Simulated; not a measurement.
How long does r²SCAN take for CH3BeO?

CH3BeO (SMILES [BeH2-][O+]=[CH]) has 6 atoms, and is taken here as neutral and with spin multiplicity 2. A run at the r²SCAN-D4/def2-SVP level (52 basis functions) took 4.0 s, on 1 thread of an Intel Xeon at 2.5 GHz (Skylake/Cascade Lake). Every run below took under ten seconds.

Neighbour distances: C–O 1.18 Å, Be–O 1.61 Å, C–H 1.10 Å, Be–H 1.31 Å. Single points, computed with an electronic-structure code. Settings: unrestricted. Hardware for each run: 1 thread of an Intel Xeon at 2.5 GHz (Skylake/Cascade Lake).

Method     Basis                    Energy (hartree)  Wall time  Notes
r²SCAN-D4  def2-SVP (52 functions)  −129.58578        4.0 s      no search from other starts
HF         STO-3G (18 functions)    −127.34279        1.0 s

No cost ratio is given, since the runs differ in settings. ⟨S²⟩ of the unrestricted determinant reaches 0.90, against 0.75 for a pure spin state.

The r²SCAN-D4/def2-SVP run was launched with:
    dft run input.yaml --threads 1 --pin off --max-ram 2610MiB --events-out events.jsonl --progress --plain --runs-dir runs

Times are wall-clock times, each measured once on a host shared with other jobs, which makes it rough. The program was a development build of December 2026, and later builds may differ in speed. Unless noted, its times include a search for a lower state from other starts. Results belong to these settings; their convergence is not shown here.
